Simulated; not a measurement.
# Timings for PbAs2: PBE and r²SCAN

The system is a crystal of composition PbAs2. A run at the r²SCAN level (3 atoms, 12×12×6 k mesh) needed 2.2 min, on 1 thread of an AMD EPYC 7R43 (Zen 3). Every run below took under five minutes.

Cell: 3 atoms, space group P3m1, edges of 3.607, 3.607 and 7.355 Å, angles of 90°, 90° and 120°, 27.63 Å³ per atom. Single points with forces, stress, bands on a path, DOS, Bader charges, populations and fields on a grid, computed with an electronic-structure code. Settings: a 12×12×6 k mesh; no spin polarisation. Hardware for each run: 1 thread of an AMD EPYC 7R43 (Zen 3).
- PBE (plane waves to 420 eV with PAW): 2.1 min; no gap, pressure 0.0 GPa, largest force 0.006 eV/Å
- r²SCAN (plane waves to 500 eV with PAW): 2.2 min; no gap, pressure −1.4 GPa, largest force 0.360 eV/Å

No cost ratio is given, since the runs differ in settings.

The r²SCAN run was launched with `dft run input.yaml --threads 1 --pin off --max-ram 2560MiB --backend cpu --events-out ev --progress --plain --runs-dir out`.

Times are wall-clock times, each measured once on a shared host, where other jobs can slow it. The program was a development build of December 2026, and later builds may differ in speed. Results belong to these settings; their convergence is not shown here.
